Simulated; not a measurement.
How long does PBE0 take for ZnAl2Te4?

The system is a crystal of composition ZnAl2Te4. A run at the PBE0 level (7 atoms, 4×4×4 k mesh) finished in 2.3 min, on 2 threads of an AMD EPYC 9R45 (Zen 5). Every run below took under five minutes.

Starting cell: 7 atoms, space group I-4, edges of 7.335 Å, angles of 132.4°, 132.4° and 69.5°, 30.12 Å³ per atom. Relaxations of cell and atoms, computed with an electronic-structure code. Settings: a 6×6×6 k mesh; no spin polarisation. Each one ran with 2 threads of an AMD EPYC 9R45 (Zen 5).

Method  Basis                         Relaxed volume (Å³/atom)  Gap (eV)  Wall time
LDA     PAW (an earlier set), 420 eV  29.00                     1.48      27 s
PBE     PAW (an earlier set), 420 eV  31.67                     1.65      34 s
r²SCAN  PAW (an earlier set), 500 eV  31.05                     2.15      71 s

No ratio to PBE is drawn for r²SCAN, since the runs differ in settings.

Another cell: 7 atoms, space group I-4, edges of 7.330 Å, angles of 131.3°, 131.3° and 71.3°, 31.05 Å³ per atom. Single point with forces, stress, DOS, Bader charges, populations and fields on a grid, run with an electronic-structure code. Settings: plane waves to 420 eV with PAW (an earlier set); a 4×4×4 k mesh; no spin polarisation. PBE0 took 2.3 min on 2 threads of an AMD EPYC 9R45 (Zen 5). Result: gap 3.16 eV, pressure −0.1 GPa, largest force 0.088 eV/Å.

The PBE0 run was launched with:
    dft run input.yaml --threads 2 --pin off --max-ram 5632MiB --backend cpu --events-out ev --progress --plain --runs-dir out

Times are wall-clock times, each measured once on a host shared with other jobs, which makes it rough. The program was a development build of December 2026, and later builds may differ in speed. Gaps are read on the k mesh, which can miss the band edges. The results hold for the settings shown, and need not be converged.
